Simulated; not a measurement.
LuBi: results and run times by method

The system is a slab of composition LuBi. A run at the HSE06 level (2 atoms, 6×6×1 k mesh) took 92 s, on one NVIDIA H100 GPU and 2 threads of an AMD EPYC 7R13 (Zen 3).

Cell: 2 atoms, edges of 5.035, 5.035 and 24.600 Å, angles of 90°, 90° and 120°. Single points with forces, stress and bands on a path, computed with an electronic-structure code. Settings: a 6×6×1 k mesh; no spin polarisation.

Method  Basis        Gap (eV)  Wall time  Hardware                                            Notes
PBE     PAW, 420 eV  1.28      7.3 s      2 threads, Arm Neoverse V1
r²SCAN  PAW, 500 eV  1.76      14 s       2 threads, AMD EPYC 7R13 (Zen 3)
HF      PAW, 420 eV  6.36      94 s       1 × NVIDIA H100 + 2 threads, AMD EPYC 7R13 (Zen 3)  also fields on a grid
HSE06   PAW, 420 eV  1.99      92 s       1 × NVIDIA H100 + 2 threads, AMD EPYC 7R13 (Zen 3)
PBE0    PAW, 420 eV  2.67      90 s       1 × NVIDIA H100 + 2 threads, AMD EPYC 7R13 (Zen 3)

No ratio to PBE is drawn for r²SCAN, HSE06 or PBE0, since the runs differ in hardware or settings. From PBE to HSE06 the gap goes from 1.28 to 1.99 eV.

Another structure of this composition, at the start: 2 atoms, edges of 5.028, 5.028 and 24.600 Å, angles of 90°, 90° and 120°. Relaxations of the atoms and part of the cell, run with an electronic-structure code. Settings: a 6×6×1 k mesh; no spin polarisation. Hardware for each run: one NVIDIA H100 GPU and 2 threads of an AMD EPYC 7R13 (Zen 3).

Method  Basis        Gap (eV)  Wall time
LDA     PAW, 420 eV  1.09      68 s
r²SCAN  PAW, 500 eV  1.76      59 s

No cost ratio is given, since the runs differ in settings.

Starting cell: 2 atoms, edges of 5.035, 5.035 and 24.600 Å, angles of 90°, 90° and 120°. Relaxation of the atoms and part of the cell, run with an electronic-structure code. Settings: plane waves to 420 eV with PAW; a 6×6×1 k mesh; no spin polarisation. HSE06 took 2.0 min on one NVIDIA H100 GPU and 2 threads of an AMD EPYC 7R13 (Zen 3). Result: gap 1.96 eV.

The r²SCAN (single point) run was launched with:
    dft run input.yaml --threads 2 --pin off --max-ram 29491MiB --backend cpu --events-out ev --progress --plain --runs-dir out

Times are wall-clock times, each measured once on a shared host, where other jobs can slow it. Other jobs may have used the GPU too. The times of the program are those of a development build of December 2026. Gaps lie between the cell's highest filled and lowest empty level on the k mesh. Results belong to these settings; their convergence is not shown here.
